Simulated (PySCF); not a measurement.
# Timings for C2H6B3FO3: HCTH407 and PBE0

C2H6B3FO3 (SMILES CB1OB(C)OB(F)O1) has 15 atoms, and is taken here as neutral and with spin multiplicity 1. An NMR calculation at the PBE0/pcseg-1 level (156 basis functions) finished in 34 s in PySCF, on 1 thread of an Arm Neoverse V2. Every run below took under a minute.

Neighbour distances: B–F 1.33 Å, B–O 1.35 to 1.38 Å, B–C 1.58 Å, C–H 1.08 to 1.09 Å. NMR calculations, computed with PySCF 2.14.0 (with in-house routines). Settings: density fitting. Each run used 1 thread of an Arm Neoverse V2.

| Method | Basis | Mean C shielding (ppm) | Mean H shielding (ppm) | HOMO–LUMO gap (eV) | Wall time | Notes |
| --- | --- | --- | --- | --- | --- | --- |
| HCTH407 | pcSseg-1 (183 functions) | 184.8 | 31.18 | 6.96 | 32 s | also field gradients |
| PBE0 | pcseg-1 (156 functions) | 196.3 | 31.27 | 9.40 | 34 s |  |

No ratio is drawn from the two times, since the runs differ in settings.

Times are wall-clock times, each measured once on a shared host, where other jobs can slow it. The results hold for the settings shown, and need not be converged.
